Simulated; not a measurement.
# The cost of calculations on ZnPHSeS

ZnPHSeS has 5 atoms, and is taken here as neutral and with spin multiplicity 1. A run at the r²SCAN-D4/def2-SVP level (104 basis functions) finished in 2.2 s, on 2 threads of an Arm Neoverse V1. Every run below took under ten seconds.

Neighbour distances include: Se–S 2.21 Å, P–Se 2.25 Å, Zn–P 2.39 Å, P–S 2.13 Å. Single points, run with an electronic-structure code. Each one ran with 2 threads of an Arm Neoverse V1.

| Method | Basis | Energy (hartree) | Wall time | Notes |
| --- | --- | --- | --- | --- |
| r²SCAN-D4 | def2-SVP (104 functions) | −4920.24928 | 2.2 s | no search from other starts |
| HF | STO-3G (55 functions) | −4861.47576 | 3.0 s |  |

No cost ratio is given, since the runs differ in settings.

The r²SCAN-D4/def2-SVP run was launched with `dft run input.yaml --threads 2 --pin off --max-ram 4350MiB --events-out events.jsonl --progress --plain --runs-dir runs`.

Each time is the wall time of a single run on a host shared with other jobs, which makes it rough. The program was a development build of December 2026, and later builds may differ in speed. Unless noted, its times include a search for a lower state from other starts. Results belong to these settings; their convergence is not shown here.
